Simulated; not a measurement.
# The cost of calculations on C6H3FGe

C6H3FGe (SMILES C#CC#CC=[C]=[GeH][F]) has 11 atoms, and is taken here as neutral and with spin multiplicity 1. A run at the r²SCAN-D4/def2-SVP level (145 basis functions) needed 4.2 s, on 2 threads of an Arm Neoverse V1. Every run below took under ten seconds.

Neighbour distances include: Ge–F 1.79 Å, Ge–C 1.88 Å, C–C 1.21 to 1.40 Å, Ge–H 1.55 Å. Single points, computed with an electronic-structure code. Each run used 2 threads of an Arm Neoverse V1.
- r²SCAN-D4 (def2-SVP, 145 functions; no search from other starts): 4.2 s; energy −2406.38637 hartree, HOMO–LUMO gap 2.43 eV
- HF (STO-3G, 56 functions): 0.54 s; energy −2375.64583 hartree

No cost ratio is given, since the runs differ in settings.

The r²SCAN-D4/def2-SVP run was launched with `dft run input.yaml --threads 2 --pin off --max-ram 6090MiB --events-out events.jsonl --progress --plain --runs-dir runs`.

Times are wall-clock times, each measured once on a host shared with other jobs, which makes it rough. The program was a development build of December 2026, and later builds may differ in speed. Unless noted, its times include a search for a lower state from other starts. Results belong to these settings; their convergence is not shown here.
